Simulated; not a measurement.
# Cu2B2O4 at 7 levels of theory: results, times and hardware

Cu2B2O4 has 8 atoms, and is taken here as neutral and with spin multiplicity 1. A run at the B2PLYP/def2-TZVPPD level needed 24 s, on 8 threads of an Intel Xeon at 2.5 GHz (Skylake/Cascade Lake). Every run below took under a minute.

Neighbour distances: Cu–Cu 2.55 Å, Cu–O 1.99 Å, B–O 1.22 to 1.30 Å. Single points, computed with an electronic-structure code. Settings: def2-TZVPPD. Each run used 8 threads of an Intel Xeon at 2.5 GHz (Skylake/Cascade Lake).

| Method | Energy (hartree) | Wall time | Notes |
| --- | --- | --- | --- |
| LDA | −3623.87224 | 4.9 s |  |
| PBE-D4 | −3631.18345 | 6.3 s |  |
| r²SCAN-D4 | −3631.84723 | 11 s |  |
| B3LYP-D4 | −3632.17197 | 14 s |  |
| PBE0-D4 | −3631.17530 | 12 s |  |
| ωB97M-V | −3631.79651 | 29 s |  |
| B2PLYP | −3631.28044 | 24 s | 24 frozen orbitals |

At the same numerical settings on the same kind of machine, r²SCAN-D4 took about 1.8 times as long as PBE-D4, ωB97M-V about 4.6 times and B2PLYP about 3.7 times.

The B2PLYP run was launched with `dft run input.yaml --threads 8 --pin off --max-ram 22528MiB --backend cpu --events-out ev --progress --plain --runs-dir out`.

Times are wall-clock times, each measured once on a host shared with other jobs, which makes it rough. The program was a development build of December 2026, and later builds may differ in speed. Unless noted, its times include a search for a lower state from other starts. Results belong to these settings; their convergence is not shown here.
